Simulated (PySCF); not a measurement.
# C7H10ClF3: results and run times by method

C7H10ClF3 (SMILES FC(F)(F)C1CCC(Cl)CC1) has 21 atoms, and is taken here as neutral and with spin multiplicity 1. An NMR calculation at the B3LYP/pcSseg-2 level (543 basis functions) finished in 8.0 min in PySCF, on 1 thread of an Arm Neoverse N1. Every run below took under ten minutes.

Neighbour distances: C–Cl 1.81 Å, C–F 1.34 Å, C–C 1.51 to 1.53 Å, C–H 1.10 to 1.11 Å. NMR calculations, run with PySCF 2.14.0 (with in-house routines). Settings: density fitting. Each run used 1 thread of an Arm Neoverse N1.
- B3LYP (pcSseg-2, 543 functions): 8.0 min; mean C shielding 125.7 ppm, mean H shielding 29.30 ppm, HOMO–LUMO gap 8.15 eV
- PBE0 (pcSseg-1, 244 functions; also field gradients and fields on a grid): 2.1 min; mean C shielding 134.8 ppm, mean H shielding 29.33 ppm, HOMO–LUMO gap 9.16 eV

No cost ratio is given, since the runs differ in settings.

Each time is the wall time of a single run on a host shared with other jobs, which makes it rough. Results belong to these settings; their convergence is not shown here.
